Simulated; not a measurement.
# How long does r²SCAN take for GaBNH7O?

GaBNH7O has 11 atoms, and is taken here as neutral and with spin multiplicity 1. A run at the r²SCAN-D4/def2-SVP level (109 basis functions) finished in 1.5 s, on 2 threads of an Intel Xeon at 2.7 GHz. Every run below took under ten seconds.

Neighbour distances include: Ga–O 1.85 Å, Ga–N 1.82 Å, Ga–B 2.44 Å, B–O 1.58 Å. Single points, computed with an electronic-structure code. Each run used 2 threads of an Intel Xeon at 2.7 GHz.
- r²SCAN-D4 (def2-SVP, 109 functions; no search from other starts): 1.5 s; energy −2083.46046 hartree
- HF (STO-3G, 40 functions): 0.25 s; energy −2056.95971 hartree

No cost ratio is given, since the runs differ in settings.

The r²SCAN-D4/def2-SVP run was launched with `dft run input.yaml --threads 2 --pin off --max-ram 4350MiB --events-out events.jsonl --progress --plain --runs-dir runs`.

Times are wall-clock times, each measured once on a host shared with other jobs, which makes it rough. The times of the program are those of a development build of December 2026. Unless noted, its times include a search for a lower state from other starts. Results belong to these settings; their convergence is not shown here.
